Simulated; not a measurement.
# How long does PBE0 take for GeH4S2?

GeH4S2 has 7 atoms, and is taken here as neutral and with spin multiplicity 3, which need not be its ground state. A run at the PBE0-D4/def2-TZVP level (146 basis functions) needed 21 s, on 4 threads of an Intel Xeon at 2.5 GHz. Every run below took under a minute.

Neighbour distances: Ge–S 2.24 Å, Ge–H 1.55 Å, S–H 1.35 Å. Single points, computed with an electronic-structure code. Settings: def2-TZVP (146 functions); unrestricted; no search from other starts. Each one ran with 4 threads of an Intel Xeon at 2.5 GHz.
- PBE-D4 (started from an earlier run): 8.0 s; energy −2875.04281 hartree
- r²SCAN-D4 (started from an earlier run): 16 s; energy −2875.63009 hartree
- PBE0-D4: 21 s; energy −2875.14884 hartree

No ratio to PBE-D4 is drawn for r²SCAN-D4 or PBE0-D4, because of different settings or a start from an earlier run.

The PBE0-D4 run was launched with `dft run in.yaml --threads 4 --pin off --events-out ev --progress --plain --max-ram 3916MiB`.

Times are wall-clock times, each measured once on a host shared with other jobs, which makes it rough. The program was a development build of December 2026, and later builds may differ in speed. The results hold for the settings shown, and need not be converged.
